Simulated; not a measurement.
# C4H5BF2 at 3 levels of theory: results, times and hardware

C4H5BF2 (SMILES FB(F)C1C=CC1) has 12 atoms, and is taken here as neutral and with spin multiplicity 1. A run at the CCSD(T)/def2-SVP level (123 basis functions) took 26 s, on 2 threads of an Intel Xeon at 2.7 GHz. Every run below took under a minute.

Neighbour distances: B–F 1.33 Å, C–C 1.34 to 1.57 Å, B–C 1.57 Å, C–H 1.09 to 1.10 Å. Single points, run with an electronic-structure code. Each run used 2 threads of an Intel Xeon at 2.7 GHz.
- MP2 (def2-TZVPP, 287 functions; 7 frozen orbitals): 14 s; energy −379.40838 hartree, correlation energy −1.23339 hartree
- CCSD(T) (def2-SVP, 123 functions; 7 frozen orbitals): 26 s; energy −378.78074 hartree, correlation energy −1.05271 hartree

No cost ratio is given, since the runs differ in settings.

Another geometry was used too. Neighbour distances: B–F 1.32 Å, C–C 1.33 to 1.56 Å, B–C 1.57 Å, C–H 1.07 to 1.09 Å. Single point, computed with an electronic-structure code. Settings: def2-SVP (123 functions); no search from other starts. r²SCAN-D4 took 1.9 s on 2 threads of an Intel Xeon at 2.7 GHz. Result: energy −379.55701 hartree.

The CCSD(T)/def2-SVP run was launched with `dft run input.yaml --threads 2 --pin off --max-ram 4350MiB --events-out events.jsonl --progress --plain --runs-dir runs`.

Each time is the wall time of a single run on a host shared with other jobs, which makes it rough. The program was a development build of December 2026, and later builds may differ in speed. Unless noted, its times include a search for a lower state from other starts. The results hold for the settings shown, and need not be converged.
